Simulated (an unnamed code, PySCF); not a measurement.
How long does CCSD(T) take for Si2H5OF?

Si2H5OF has 9 atoms, and is taken here as neutral and with spin multiplicity 1. A run at the CCSD(T)/def2-TZVPP level (216 basis functions) finished in 25 s in the unnamed code, on 8 threads of an Arm Neoverse V2.

Neighbour distances: Si–F 1.59 Å, Si–O 1.62 to 1.64 Å, Si–H 1.48 to 1.49 Å. The geometry need not be a minimum. Single points, run with the unnamed code. Each run used 8 threads of an Arm Neoverse V2.

Method     Basis                       Energy (hartree)  Correlation energy (hartree)  HOMO–LUMO gap (eV)  Wall time  Notes
LDA        def2-TZVPP (216 functions)  −753.76732        –                             –                   0.50 s
PBE-D4     def2-TZVPP (216 functions)  −756.81885        –                             –                   0.70 s
B97M-V     def2-TZVPP (216 functions)  −757.09860        –                             –                   2.8 s
r²SCAN-D4  def2-TZVPP (216 functions)  −757.17562        –                             –                   1.6 s
B3LYP-D4   def2-TZVPP (216 functions)  −757.36670        –                             –                   0.85 s
PBE0-D4    def2-TZVPP (216 functions)  −756.88292        –                             8.96                0.95 s
ωB97M-V    def2-TZVPP (216 functions)  −757.21001        –                             –                   2.9 s
B2PLYP     def2-TZVPP (216 functions)  −756.96815        –                             –                   1.7 s      12 frozen orbitals
MP2        def2-QZVPP (404 functions)  −756.17213        −0.79295                      –                   5.5 s      12 frozen orbitals
RPA@PBE    def2-TZVPP (216 functions)  −756.50196        −1.21111                      –                   1.6 s      12 frozen orbitals
CCSD(T)    def2-TZVPP (216 functions)  −756.14008        −0.78916                      –                   25 s       12 frozen orbitals

With matching settings and hardware, B2PLYP/def2-TZVPP took about 0.60 times as long as B97M-V/def2-TZVPP, RPA@PBE/def2-TZVPP about 0.59 times and CCSD(T)/def2-TZVPP about 8.9 times. A ratio under one can come from fewer iterations or a quieter host. No ratio to B97M-V/def2-TZVPP is drawn for B3LYP-D4/def2-TZVPP, PBE0-D4/def2-TZVPP or MP2/def2-QZVPP, because of different settings or a very short run.

Neighbour distances: Si–F 1.59 Å, Si–O 1.62 to 1.64 Å, Si–H 1.48 to 1.49 Å. Single points, run with PySCF 2.14.0. Settings: density fitting. Each run used 2 threads of an Intel Xeon 6975P-C (Granite Rapids).

Method     Basis                       Energy (hartree)  Correlation energy (hartree)  HOMO–LUMO gap (eV)  Dipole (D)  Notes
PBE-D4     def2-TZVPP (216 functions)  −756.81893        –                             6.64                1.13
r²SCAN-D4  def2-TZVPP (216 functions)  −757.17567        –                             7.43                1.15
ωB97M-V    def2-TZVPP (216 functions)  −757.21008        –                             12.94               1.18
PBE-QIDH   def2-TZVPP (216 functions)  −756.69556        –                             –                   –           12 frozen orbitals
MP2        def2-QZVPP (404 functions)  −756.17170        −0.79266                      –                   –           12 frozen orbitals
CCSD(T)    def2-TZVPP (216 functions)  −756.14060        −0.78976                      –                   –           12 frozen orbitals

The CCSD(T)/def2-TZVPP (unnamed code) run was launched with:
    dft run in.yaml --threads 8 --pin off --events-out ev --progress --plain --max-ram 19148MiB

Each time is the wall time of a single run on a shared host, where other jobs can slow it. The times of the unnamed code are those of a development build of December 2026. Unless noted, its times include a search for a lower state from other starts. The results hold for the settings shown, and need not be converged.
